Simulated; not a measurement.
# The cost of calculations on Ru4B

The system is a crystal of composition Ru4B. A run at the r²SCAN level (10 atoms, 12×12×2 k mesh) needed 18 s, on 1 thread of an Intel Xeon 6975P-C (Granite Rapids). Every run below took under a minute.

Cell: 10 atoms, space group P6_3/mmc, edges of 2.773, 2.773 and 18.585 Å, angles of 90°, 90° and 120°, 12.38 Å³ per atom. Single points with forces and stress, computed with an electronic-structure code. Settings: a 12×12×2 k mesh; no spin polarisation. Each one ran with 1 thread of an Intel Xeon 6975P-C (Granite Rapids).

| Method | Basis | Gap (eV) | Pressure (GPa) | Largest force (eV/Å) | Wall time |
| --- | --- | --- | --- | --- | --- |
| PBE | PAW, 420 eV | none | 0.1 | 0.045 | 9.6 s |
| r²SCAN | PAW, 500 eV | none | −5.5 | 0.024 | 18 s |

No cost ratio is given, since the runs differ in settings.

The r²SCAN run was launched with `dft run input.yaml --threads 1 --pin off --max-ram 2560MiB --backend cpu --events-out ev --progress --plain --runs-dir out`.

Times are wall-clock times, each measured once on a shared host, where other jobs can slow it. The times of the program are those of a development build of December 2026. The results hold for the settings shown, and need not be converged.
